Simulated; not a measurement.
What PBEsol and HSE06 cost for In3Ga13P16

The system is a periodic cell of composition In3Ga13P16. A run at the HSE06 level (96 atoms, 1×1×1 k mesh) finished in 74 s, on one NVIDIA GB300 GPU and 8 threads of an Arm Neoverse V2. Every run below took under five minutes.

Cell: 96 atoms, space group P1, edges of 11.665, 13.481 and 12.826 Å, angles of 90°, 21.01 Å³ per atom. Single point with forces, populations and analysis of states, run with an electronic-structure code. Settings: plane waves to 420 eV with PAW; a 1×1×1 k mesh; no spin polarisation. HSE06 took 74 s on one NVIDIA GB300 GPU and 8 threads of an Arm Neoverse V2. Result: gap 2.09 eV, largest force 0.129 eV/Å.

Starting cell: 96 atoms, space group P1, edges of 11.680, 13.487 and 12.819 Å, angles of 90°, 21.04 Å³ per atom. Relaxation of the atoms and part of the cell, computed with an electronic-structure code. Further output: populations. Settings: plane waves to 420 eV with PAW; a 1×1×1 shifted k mesh; no spin polarisation; symmetry off. PBEsol took 13 s on one NVIDIA GB300 GPU and 8 threads of an Arm Neoverse V2. Result: relaxed volume 21.01 Å³/atom, gap 1.63 eV.

The HSE06 run was launched with:
    dft run in.yaml --threads 8 --pin off --max-ram 118750MiB --runs-dir r --events-out ev --progress --plain --backend cuda --devices 0,

Each time is the wall time of a single run on a shared host, where other jobs can slow it. Other jobs may have used the GPU too. The times of the program are those of a development build of December 2026. Gaps are read on the k mesh, which can miss the band edges. Results belong to these settings; their convergence is not shown here.
